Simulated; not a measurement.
Timings for AlSnSiPH2: HF and r²SCAN

AlSnSiPH2 has 6 atoms, and is taken here as neutral and with spin multiplicity 1. A run at the r²SCAN-D4/def2-SVP level (90 basis functions) needed 2.5 s, on 1 thread of an Intel Xeon at 2.7 GHz. Every run below took under ten seconds.

Neighbour distances include: Sn–Si 2.65 Å, Al–Sn 2.64 Å, Si–P 2.09 Å, Al–P 2.45 Å. Single points, computed with an electronic-structure code. Hardware for each run: 1 thread of an Intel Xeon at 2.7 GHz.

Method     Basis                    Energy (hartree)  HOMO–LUMO gap (eV)  Wall time  Notes
r²SCAN-D4  def2-SVP (90 functions)  −1088.48740       1.55                2.5 s      no search from other starts; core potential
HF         STO-3G (56 functions)    −6825.85433       –                   2.1 s

No cost ratio is given, since the runs differ in settings.

The r²SCAN-D4/def2-SVP run was launched with:
    dft run input.yaml --threads 1 --pin off --max-ram 2610MiB --events-out events.jsonl --progress --plain --runs-dir runs

Each time is the wall time of a single run on a shared host, where other jobs can slow it. The program was a development build of December 2026, and later builds may differ in speed. Unless noted, its times include a search for a lower state from other starts. The results hold for the settings shown, and need not be converged.
